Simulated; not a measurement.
# C2H6SeSi: results and run times by method

C2H6SeSi (SMILES C=C[SiH2][SeH]) has 10 atoms, and is taken here as neutral and with spin multiplicity 1. A run at the CCSD(T)/def2-TZVPP level (236 basis functions) finished in 2.3 min, on 4 threads of an Arm Neoverse V1. Every run below took under five minutes.

Neighbour distances include: Si–Se 2.28 Å, Si–C 1.85 Å, C–C 1.33 Å, Se–H 1.47 Å. Single points, computed with an electronic-structure code. Each one ran with 4 threads of an Arm Neoverse V1.

| Method | Basis | Energy (hartree) | Correlation energy (hartree) | HOMO–LUMO gap (eV) | Dipole (D) | Wall time | Notes |
| --- | --- | --- | --- | --- | --- | --- | --- |
| LDA | def2-TZVPP (236 functions) | −2765.56136 | – | 3.93 | – | 1.2 s |  |
| BLYP-D4 | def2-TZVPP (236 functions) | −2770.91569 | – | 4.02 | – | 2.1 s |  |
| B97M-V | def2-TZVPP (236 functions) | −2770.40024 | – | 4.62 | – | 9.5 s |  |
| r²SCAN-D4 | def2-TZVPP (236 functions) | −2770.82322 | – | 4.50 | 1.68 | 4.8 s | also forces |
| HSE06-D4 | def2-TZVPP (236 functions) | −2770.40090 | – | 5.35 | – | 3.4 s |  |
| PBE0-D4 | def2-TZVPP (236 functions) | −2770.40994 | – | 6.13 | – | 3.1 s |  |
| ωB97X-V | def2-TZVPP (236 functions) | −2770.61940 | – | 10.59 | – | 8.5 s |  |
| B2PLYP | def2-TZVPP (236 functions) | −2770.33412 | – | – | – | 5.5 s | 16 frozen orbitals |
| MP2 | def2-QZVPP (453 functions) | −2769.17211 | −1.05654 | – | – | 23 s | 16 frozen orbitals |
| RPA@PBE | def2-TZVPP (236 functions) | −2769.20764 | −1.20580 | – | – | 4.8 s | 16 frozen orbitals |
| CCSD(T) | def2-TZVPP (236 functions) | −2768.85283 | −0.79719 | – | – | 2.3 min | 16 frozen orbitals |

With matching settings and hardware, B2PLYP/def2-TZVPP took about 4.6 times as long as LDA/def2-TZVPP, RPA@PBE/def2-TZVPP about 4.0 times and CCSD(T)/def2-TZVPP about 120 times. No ratio to LDA/def2-TZVPP is drawn for r²SCAN-D4/def2-TZVPP or MP2/def2-QZVPP, since the runs differ in settings.

The CCSD(T)/def2-TZVPP run was launched with `dft run in.yaml --threads 4 --pin off --events-out ev --progress --plain --max-ram 10444MiB`.

Each time is the wall time of a single run on a host shared with other jobs, which makes it rough. The program was a development build of December 2026, and later builds may differ in speed. Unless noted, its times include a search for a lower state from other starts. Results belong to these settings; their convergence is not shown here.
